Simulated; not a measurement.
# C4H4BrFSi: results and run times by method

C4H4BrFSi (SMILES FC1=C[SiH](Br)C=C1) has 11 atoms, and is taken here as neutral and with spin multiplicity 1. A run at the r²SCAN-D4/def2-SVP level (140 basis functions) took 2.6 s, on 2 threads of an Intel Xeon 6975P-C (Granite Rapids). Every run below took under ten seconds.

Neighbour distances include: Si–Br 2.22 Å, Si–C 1.88 to 1.89 Å, C–F 1.34 Å, C–C 1.33 to 1.46 Å. Single points, computed with an electronic-structure code. Each one ran with 2 threads of an Intel Xeon 6975P-C (Granite Rapids).

| Method | Basis | Energy (hartree) | HOMO–LUMO gap (eV) | Wall time | Notes |
| --- | --- | --- | --- | --- | --- |
| r²SCAN-D4 | def2-SVP (140 functions) | −3117.57566 | 3.34 | 2.6 s | no search from other starts |
| HF | STO-3G (56 functions) | −3080.26639 | – | 0.30 s |  |

No cost ratio is given, since the runs differ in settings.

The r²SCAN-D4/def2-SVP run was launched with `dft run input.yaml --threads 2 --pin off --max-ram 5220MiB --events-out events.jsonl --progress --plain --runs-dir runs`.

Times are wall-clock times, each measured once on a host shared with other jobs, which makes it rough. The times of the program are those of a development build of December 2026. Unless noted, its times include a search for a lower state from other starts. Results belong to these settings; their convergence is not shown here.
